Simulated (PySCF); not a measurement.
# C4H12N2 at 2 levels of theory: results, times and hardware

C4H12N2 (SMILES CNC(C)CN) has 18 atoms, and is taken here as neutral and with spin multiplicity 1. An NMR calculation at the PBE0/pcSseg-1 level (162 basis functions) needed 32 s in PySCF, on 1 thread of an Arm Neoverse N1. Every run below took under a minute.

Neighbour distances: C–N 1.45 to 1.46 Å, C–C 1.53 Å, N–H 1.01 to 1.02 Å, C–H 1.09 to 1.10 Å. NMR calculations with field gradients, computed with PySCF 2.14.0 (with in-house routines). Settings: density fitting. Each one ran with 1 thread of an Arm Neoverse N1.
- PBE0 (pcSseg-1, 162 functions): 32 s; mean C shielding 144.2 ppm, mean H shielding 30.06 ppm, HOMO–LUMO gap 7.66 eV
- WP04 (ANO-RCC-VDZP, 144 functions): 54 s; mean C shielding 137.3 ppm, mean H shielding 30.43 ppm, HOMO–LUMO gap 6.53 eV

No ratio is drawn from the two times, since the runs differ in settings.

Times are wall-clock times, each measured once on a shared host, where other jobs can slow it. The results hold for the settings shown, and need not be converged.
